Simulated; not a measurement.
# What r²SCAN and CCSD(T) cost for BNH2IF

BNH2IF (SMILES NB(F)I) has 6 atoms, and is taken here as neutral and with spin multiplicity 1. A run at the CCSD(T)/def2-TZVP level (155 basis functions) finished in 2.5 min, on 1 thread of an Intel Xeon at 2.5 GHz (Skylake/Cascade Lake). Every run below took under five minutes.

Neighbour distances: B–I 2.17 Å, B–F 1.33 Å, B–N 1.39 Å, N–H 1.01 Å. Single points, computed with an electronic-structure code. Settings: core potential. Each run used 1 thread of an Intel Xeon at 2.5 GHz (Skylake/Cascade Lake).
- PBE0 (def2-TZVPD, 191 functions; also forces): 22 s; energy −478.39456 hartree, HOMO–LUMO gap 7.32 eV, dipole 2.86 D
- CCSD(T) (def2-TZVP, 155 functions; 7 frozen orbitals): 2.5 min; energy −477.67687 hartree, correlation energy −1.05796 hartree

No cost ratio is given, since the runs differ in settings.

Another geometry was used too. Neighbour distances: B–I 2.12 Å, B–F 1.32 Å, B–N 1.38 Å, N–H 1.01 Å. Single point, run with an electronic-structure code. Settings: def2-SVP (78 functions); no search from other starts; core potential. r²SCAN-D4 took 2.9 s on 1 thread of an Intel Xeon at 2.5 GHz (Skylake/Cascade Lake). Result: energy −478.37604 hartree.

The CCSD(T)/def2-TZVP run was launched with `dft run input.yaml --threads 1 --pin off --max-ram 2610MiB --events-out events.jsonl --progress --plain --runs-dir runs`.

Each time is the wall time of a single run on a shared host, where other jobs can slow it. The times of the program are those of a development build of December 2026. Unless noted, its times include a search for a lower state from other starts. The results hold for the settings shown, and need not be converged.
